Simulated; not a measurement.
CBInO at 2 levels of theory: results, times and hardware

CBInO (SMILES [O][B][C][In]) has 4 atoms, and is taken here as neutral and with spin multiplicity 3, which need not be its ground state. A run at the CCSD(T)/def2-TZVPP level (143 basis functions) needed 89 s, on 1 thread of an Arm Neoverse N1. Every run below took under five minutes.

Neighbour distances: In–C 2.26 Å, B–O 1.22 Å, B–C 1.49 Å. Single points, run with an electronic-structure code. Settings: unrestricted; core potential. Hardware for each run: 1 thread of an Arm Neoverse N1.

Method   Basis                       Energy (hartree)  Correlation energy (hartree)  Dipole (D)  Wall time  Notes
PBE0     def2-TZVPD (170 functions)  −328.15687        –                             5.55        37 s       also forces
CCSD(T)  def2-TZVPP (143 functions)  −327.38881        −0.71357                      –           89 s       7 frozen orbitals

No ratio is drawn from the two times, since the runs differ in settings.

The CCSD(T)/def2-TZVPP run was launched with:
    dft run input.yaml --threads 1 --pin off --max-ram 2610MiB --events-out events.jsonl --progress --plain --runs-dir runs

Each time is the wall time of a single run on a host shared with other jobs, which makes it rough. The program was a development build of December 2026, and later builds may differ in speed. Unless noted, its times include a search for a lower state from other starts. The results hold for the settings shown, and need not be converged.
